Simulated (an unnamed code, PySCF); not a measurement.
How long does CCSD(T) take for C5H5ClNP?

C5H5ClNP (SMILES Cc1cnc(Cl)cp1) has 13 atoms, and is taken here as neutral and with spin multiplicity 1. A run at the CCSD(T)/def2-SVP level (145 basis functions) finished in 28 s in the unnamed code, on 4 threads of an Arm Neoverse V1.

Neighbour distances include: C–Cl 1.74 Å, C–P 1.73 to 1.74 Å, C–N 1.31 to 1.33 Å, C–C 1.39 to 1.50 Å. Single points, computed with the unnamed code. Hardware for each run: 4 threads of an Arm Neoverse V1.

Method   Basis                       Energy (hartree)  Correlation energy (hartree)  Wall time  Notes
MP2      def2-TZVPP (340 functions)  −1048.35713       −1.33209                      13 s       16 frozen orbitals
CCSD(T)  def2-SVP (145 functions)    −1047.64063       −1.16695                      28 s       16 frozen orbitals

No ratio is drawn from the two times, since the runs differ in settings.

Another geometry was used too. Neighbour distances include: C–Cl 1.73 Å, C–P 1.73 to 1.75 Å, C–N 1.31 to 1.32 Å, C–C 1.38 to 1.50 Å. NMR calculation with field gradients, run with PySCF 2.14.0 (with in-house routines). Settings: pcSseg-1 (175 functions); density fitting; PBE0. Result: mean C shielding 52.8 ppm, mean H shielding 26.43 ppm, HOMO–LUMO gap 5.29 eV.

Neighbour distances include: C–Cl 1.73 Å, C–P 1.73 to 1.75 Å, C–N 1.31 to 1.32 Å, C–C 1.38 to 1.50 Å. Single point, computed with the unnamed code. Settings: def2-SVP (145 functions); no search from other starts. r²SCAN-D4 took 2.2 s on 4 threads of an Arm Neoverse V1. Result: energy −1049.20584 hartree.

The CCSD(T)/def2-SVP run was launched with:
    dft run input.yaml --threads 4 --pin off --max-ram 7830MiB --events-out events.jsonl --progress --plain --runs-dir runs

Times are wall-clock times, each measured once on a host shared with other jobs, which makes it rough. The unnamed code was a development build of December 2026, and later builds may differ in speed. Unless noted, its times include a search for a lower state from other starts. The results hold for the settings shown, and need not be converged.
